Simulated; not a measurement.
# The cost of calculations on TaMo17S35

The system is a supercell of composition TaMo17S35 with a charge of +1 per cell. A run at the HSE06 level (53 atoms, 1×1×1 shifted k mesh) took 2.5 min, on 8 threads of an Intel Xeon Platinum 8488C (Sapphire Rapids), building on an earlier run. Every run below took under five minutes.

Cell: 53 atoms, edges of 9.367, 9.367 and 12.083 Å, angles of 90°, 90° and 120°, 17.32 Å³ per atom. Single points with forces, computed with an electronic-structure code. Settings: a 1×1×1 shifted k mesh; no spin polarisation. Hardware for each run: 8 threads of an Intel Xeon Platinum 8488C (Sapphire Rapids).

| Method | Basis | Gap (eV) | Largest force (eV/Å) | Wall time | Notes |
| --- | --- | --- | --- | --- | --- |
| LDA | PAW (an earlier set), 420 eV | 0.13 | 0.465 | 7.6 s |  |
| PBE | PAW (an earlier set), 550 eV | 0.13 | 0.033 | 14 s |  |
| r²SCAN | PAW (an earlier set), 500 eV | 0.14 | 0.252 | 14 s |  |
| HSE06 | PAW (an earlier set), 420 eV | – | 0.595 | 2.5 min | started from an earlier run; also populations and analysis of states |

No ratio to PBE is drawn for r²SCAN or HSE06, since the runs differ in settings. At one k point in this cell, the results of HSE06 may be off.

The HSE06 run was launched with `dft run input.yaml --threads 8 --pin off --max-ram 18841MiB --backend cpu --events-out ev --progress --plain --runs-dir out`.

Each time is the wall time of a single run on a shared host, where other jobs can slow it. The times of the program are those of a development build of December 2026. Gaps lie between the cell's highest filled and lowest empty level on the k mesh. The 1×1×1 mesh is coarse, and a denser one would cost more. The results hold for the settings shown, and need not be converged.
